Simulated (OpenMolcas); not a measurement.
# CH3BTe: results and run times by method

CH3BTe (SMILES B1C[Te]1) has 6 atoms, and is taken here as neutral and with spin multiplicity 3, which need not be its ground state. A run at the CCSD(T)/def2-SVP level (69 basis functions) took 32 s in OpenMolcas, on 1 thread of an Arm Neoverse V1.

Neighbour distances include: C–Te 2.21 Å, B–Te 2.07 Å, B–C 1.52 Å, C–H 1.08 Å. Single points, computed with OpenMolcas 26.06. Settings: def2-SVP (69 functions); core potential. Hardware for each run: 1 thread of an Arm Neoverse V1.

| Method | Energy (hartree) | Dipole (D) | Wall time | Notes |
| --- | --- | --- | --- | --- |
| PBE | −332.47998 | 2.53 | 33 s | unrestricted |
| SVWN5 | −331.53497 | 2.54 | 24 s | unrestricted |
| TPSS | −332.50553 | 2.45 | 57 s | unrestricted |
| r²SCAN | −332.65038 | 2.48 | 50 s | unrestricted |
| HF | −331.11172 | 2.32 | 5.4 s | unrestricted |
| B3LYP | −332.67405 | 2.49 | 32 s | unrestricted |
| BHLYP | −332.48361 | 2.45 | 40 s | unrestricted |
| PBE0 | −332.51293 | 2.51 | 34 s | unrestricted |
| CCSD(T) | −331.47624 | – | 32 s | 6 frozen orbitals; restricted open-shell |

With matching settings and hardware, r²SCAN took about 1.5 times as long as PBE, and PBE0 about as long. No ratio to PBE is drawn for CCSD(T), since the runs differ in settings.

The CCSD(T) run was launched with `pymolcas mol.input > mol.log`.

Each time is the wall time of a single run on a shared host, where other jobs can slow it. The results hold for the settings shown, and need not be converged.
